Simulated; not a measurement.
# What r²SCAN and CCSD(T) cost for C3H7BO3Si

C3H7BO3Si (SMILES [SiH3]O[BH-]1OC=CC=[O+]1) has 15 atoms, and is taken here as neutral and with spin multiplicity 1. A run at the CCSD(T)/def2-SVP level (151 basis functions) needed 81 s, on 2 threads of an Intel Xeon at 2.7 GHz. Every run below took under five minutes.

Neighbour distances include: Si–O 1.66 Å, C–O 1.28 Å, B–O 1.41 to 1.55 Å, C–C 1.40 Å. Single points, computed with an electronic-structure code. Each one ran with 2 threads of an Intel Xeon at 2.7 GHz.

| Method | Basis | Energy (hartree) | Correlation energy (hartree) | Wall time | Notes |
| --- | --- | --- | --- | --- | --- |
| MP2 | def2-TZVPP (357 functions) | −657.55896 | −1.39205 | 19 s | 12 frozen orbitals |
| CCSD(T) | def2-SVP (151 functions) | −656.84007 | −1.21035 | 81 s | 12 frozen orbitals |

No ratio is drawn from the two times, since the runs differ in settings.

Another geometry was used too. Neighbour distances include: Si–O 1.60 Å, C–O 1.26 to 1.27 Å, B–O 1.39 to 1.56 Å, C–C 1.39 Å. Single point, run with an electronic-structure code. Settings: def2-SVP (151 functions); no search from other starts. r²SCAN-D4 took 2.7 s on 2 threads of an Intel Xeon at 2.7 GHz. Result: energy −658.06267 hartree.

The CCSD(T)/def2-SVP run was launched with `dft run input.yaml --threads 2 --pin off --max-ram 5220MiB --events-out events.jsonl --progress --plain --runs-dir runs`.

Times are wall-clock times, each measured once on a shared host, where other jobs can slow it. The program was a development build of December 2026, and later builds may differ in speed. Unless noted, its times include a search for a lower state from other starts. Results belong to these settings; their convergence is not shown here.
